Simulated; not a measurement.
# What PBE and HSE06 cost for Ga16P15O

The system is a supercell of composition Ga16P15O. A run at the HSE06 level (32 atoms, 1×1×1 shifted k mesh) took 40 s, on one NVIDIA H100 GPU and 2 threads of an AMD EPYC 7R13 (Zen 3), building on an earlier run. Every run below took under a minute.

Cell: 32 atoms, edges of 9.442 Å, angles of 109.5°, 20.25 Å³ per atom. Single points with forces, computed with an electronic-structure code. Settings: a 1×1×1 shifted k mesh; spin-polarised; total moment held. Hardware for each run: one NVIDIA H100 GPU and 2 threads of an AMD EPYC 7R13 (Zen 3).

| Method | Basis | Gap (eV) | Largest force (eV/Å) | Net moment (μB) | Wall time | Notes |
| --- | --- | --- | --- | --- | --- | --- |
| PBE | PAW (an earlier set), 550 eV | 0.17 | 0.013 | 1.00 | 3.3 s |  |
| r²SCAN | PAW (an earlier set), 500 eV | 0.26 | 0.023 | 1.00 | 3.2 s |  |
| HSE06 | PAW (an earlier set), 420 eV | 0.62 | 0.072 | 1.00 | 40 s | started from an earlier run; also populations, field gradients and analysis of states |

No ratio to PBE is drawn for r²SCAN or HSE06, since the runs differ in settings. At one k point in this cell, the results of HSE06 may be off.

Times are wall-clock times, each measured once on a host shared with other jobs, which makes it rough. Other jobs may have used the GPU too. The times of the program are those of a development build of December 2026. With spin, its times can include a search for a lower state. Gaps lie between the cell's highest filled and lowest empty level on the k mesh. The 1×1×1 mesh is coarse, and a denser one would cost more. Results belong to these settings; their convergence is not shown here.
